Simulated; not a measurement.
# What PBE and CCSD(T) cost for C2H5NOS

C2H5NOS (SMILES N=CSCO) has 10 atoms, and is taken here as neutral and with spin multiplicity 1. A run at the CCSD(T)/def2-TZVPP level (236 basis functions) took 2.3 min, on 4 threads of an Arm Neoverse V1.

Neighbour distances include: C–S 1.77 to 1.81 Å, C–O 1.40 Å, C–N 1.26 Å, O–H 0.96 Å. Single points, computed with an electronic-structure code. Each one ran with 4 threads of an Arm Neoverse V1.

| Method | Basis | Energy (hartree) | Correlation energy (hartree) | HOMO–LUMO gap (eV) | Dipole (D) | Wall time | Notes |
| --- | --- | --- | --- | --- | --- | --- | --- |
| PBE-D4 | def2-TZVPP (236 functions) | −607.05763 | – | 4.69 | 2.53 | 2.4 s | also forces |
| r²SCAN-D4 | def2-TZVPP (236 functions) | −607.32419 | – | 5.17 | 2.58 | 4.7 s | also forces |
| B3LYP-D4 | def2-TZVPP (236 functions) | −607.49542 | – | 6.45 | 2.64 | 4.3 s | also forces |
| PBE0-D4 | def2-TZVPP (236 functions) | −607.09237 | – | 6.92 | – | 2.7 s |  |
| ωB97X-V | def2-TZVPP (236 functions) | −607.33368 | – | 11.47 | – | 7.0 s |  |
| B2PLYP | def2-TZVPP (236 functions) | −607.17318 | – | – | – | 5.5 s | 9 frozen orbitals |
| MP2 | def2-QZVPP (448 functions) | −606.59789 | −1.02243 | – | – | 22 s | 9 frozen orbitals |
| CCSD(T) | def2-TZVPP (236 functions) | −606.58427 | −1.02959 | – | – | 2.3 min | 9 frozen orbitals |

With matching settings and hardware, r²SCAN-D4/def2-TZVPP took about 2.0 times as long as PBE-D4/def2-TZVPP, and B3LYP-D4/def2-TZVPP about 1.8 times. No ratio to PBE-D4/def2-TZVPP is drawn for the other higher levels, since the runs differ in settings.

The CCSD(T)/def2-TZVPP run was launched with `dft run in.yaml --threads 4 --pin off --events-out ev --progress --plain --max-ram 10444MiB`.

Each time is the wall time of a single run on a shared host, where other jobs can slow it. The times of the program are those of a development build of December 2026. Unless noted, its times include a search for a lower state from other starts. Results belong to these settings; their convergence is not shown here.
